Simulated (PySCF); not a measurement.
# How long does HSE06 take for C6H13N?

C6H13N (SMILES CCNCC1CC1) has 20 atoms, and is taken here as neutral and with spin multiplicity 1. An NMR calculation at the HSE06/pcSseg-1 level (184 basis functions) took 68 s in PySCF, on 1 thread of an Arm Neoverse N1. Every run below took under five minutes.

Neighbour distances: C–N 1.45 Å, C–C 1.50 to 1.52 Å, N–H 1.02 Å, C–H 1.08 to 1.11 Å. NMR calculations, computed with PySCF 2.14.0 (with in-house routines). Settings: density fitting. Each run used 1 thread of an Arm Neoverse N1.
- HSE06 (pcSseg-1, 184 functions): 68 s; mean C shielding 160.6 ppm, mean H shielding 30.48 ppm, HOMO–LUMO gap 7.09 eV
- PBE0 (pcSseg-1, 184 functions; also field gradients): 38 s; mean C shielding 161.3 ppm, mean H shielding 30.47 ppm, HOMO–LUMO gap 7.87 eV
- ωB97X-D (MINI, 48 functions): 9.2 s; mean C shielding 201.4 ppm, mean H shielding 29.70 ppm, HOMO–LUMO gap 13.67 eV

No ratio to HSE06/pcSseg-1 is drawn for PBE0/pcSseg-1 or ωB97X-D/MINI, since the runs differ in settings.

Each time is the wall time of a single run on a host shared with other jobs, which makes it rough. Results belong to these settings; their convergence is not shown here.
